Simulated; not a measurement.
# What PBE and CCSD(T) cost for CH4BFSi

CH4BFSi has 8 atoms, and is taken here as neutral and with spin multiplicity 1. A run at the CCSD(T)/def2-TZVPP level (191 basis functions) took 57 s, on 2 threads of an Arm Neoverse V2.

Neighbour distances include: Si–C 1.92 Å, C–F 1.39 Å, B–C 1.52 Å, Si–H 1.52 Å. Single points, run with an electronic-structure code. Settings: def2-TZVPP (191 functions). Each run used 2 threads of an Arm Neoverse V2.
- PBE-D4: 2.1 s; energy −454.33612 hartree
- r²SCAN-D4: 4.0 s; energy −454.55869 hartree
- B3LYP-D4: 3.2 s; energy −454.71489 hartree
- PBE0-D4: 3.0 s; energy −454.37196 hartree, HOMO–LUMO gap 3.97 eV
- ωB97M-V: 10 s; energy −454.59457 hartree
- CCSD(T) (8 frozen orbitals): 57 s; energy −453.91649 hartree, correlation energy −0.68457 hartree

With matching settings and hardware, r²SCAN-D4 took about 1.9 times as long as PBE-D4, ωB97M-V about 4.8 times and CCSD(T) about 27 times.

The CCSD(T) run was launched with `dft run in.yaml --threads 2 --pin off --events-out ev --progress --plain --max-ram 4352MiB`.

Each time is the wall time of a single run on a host shared with other jobs, which makes it rough. The program was a development build of December 2026, and later builds may differ in speed. Unless noted, its times include a search for a lower state from other starts. Results belong to these settings; their convergence is not shown here.
